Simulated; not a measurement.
# The cost of calculations on Sr6O7

Sr6O7 has 13 atoms, and is taken here with a charge of −1 and with spin multiplicity 2. A run at the MP2/def2-SVPD level (317 basis functions) finished in 69 s, on 4 threads of an Arm Neoverse V2, building on an earlier run. Every run below took under five minutes.

Neighbour distances: Sr–Sr 3.44 to 4.72 Å, Sr–O 2.30 to 2.56 Å, O–O 1.52 Å. Single points, run with an electronic-structure code. Settings: unrestricted; no search from other starts. Each run used 4 threads of an Arm Neoverse V2.
- PBE-D4 (def2-SVPD, 317 functions; core potential; started from an earlier run): 37 s; energy −710.58177 hartree
- r²SCAN-D4 (def2-SVP, 236 functions; core potential; started from an earlier run; also forces): 43 s; energy −710.89642 hartree
- HF (STO-3G, 167 functions): 2.1 min; energy −19111.32400 hartree
- B3LYP-D4 (def2-SVP, 236 functions; core potential; started from an earlier run): 23 s; energy −711.13470 hartree
- PBE0-D4 (def2-SVPD, 317 functions; core potential; started from an earlier run): 82 s; energy −710.47534 hartree
- MP2 (def2-SVPD, 317 functions; 7 frozen orbitals; core potential; started from an earlier run): 69 s; energy −708.51969 hartree, correlation energy −2.27521 hartree

No ratio to PBE-D4/def2-SVPD is drawn for the higher levels, because of different settings or a start from an earlier run. The highest filled level lies above zero in at least one run, where the extra charge is then held only by the finite basis. ⟨S²⟩ of the unrestricted determinant reaches 3.74, against 0.75 for a pure spin state.

The MP2/def2-SVPD run was launched with `dft run in.yaml --threads 4 --pin off --events-out ev --progress --plain --max-ram 6963MiB`.

Each time is the wall time of a single run on a host shared with other jobs, which makes it rough. The program was a development build of December 2026, and later builds may differ in speed. Results belong to these settings; their convergence is not shown here.
